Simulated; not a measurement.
# Timings for B2SiH5O: PBE, CCSD(T) and more

B2SiH5O has 9 atoms, and is taken here with a charge of +1 and with spin multiplicity 1. A run at the CCSD(T)/def2-TZVPP level (205 basis functions) finished in 45 s, on 2 threads of an Intel Xeon Platinum 8259CL (Cascade Lake). Every run below took under a minute.

Neighbour distances include: Si–O 1.56 Å, B–Si 2.01 Å, B–O 1.38 Å, Si–H 1.48 Å. Single points, computed with an electronic-structure code. Settings: def2-TZVPP (205 functions). Hardware for each run: 2 threads of an Intel Xeon Platinum 8259CL (Cascade Lake).

| Method | Energy (hartree) | Correlation energy (hartree) | HOMO–LUMO gap (eV) | Wall time | Notes |
| --- | --- | --- | --- | --- | --- |
| PBE-D4 | −416.87240 | – | – | 2.8 s |  |
| r²SCAN-D4 | −417.09317 | – | – | 4.4 s |  |
| B3LYP-D4 | −417.24538 | – | – | 3.3 s |  |
| PBE0-D4 | −416.91757 | – | 5.50 | 3.1 s |  |
| ωB97M-V | −417.12032 | – | – | 9.5 s |  |
| CCSD(T) | −416.48076 | −0.57643 | – | 45 s | 8 frozen orbitals |

With matching settings and hardware, r²SCAN-D4 took about 1.6 times as long as PBE-D4, ωB97M-V about 3.4 times and CCSD(T) about 16 times.

The CCSD(T) run was launched with `dft run in.yaml --threads 2 --pin off --events-out ev --progress --plain --max-ram 4352MiB`.

Times are wall-clock times, each measured once on a host shared with other jobs, which makes it rough. The program was a development build of December 2026, and later builds may differ in speed. Unless noted, its times include a search for a lower state from other starts. The results hold for the settings shown, and need not be converged.
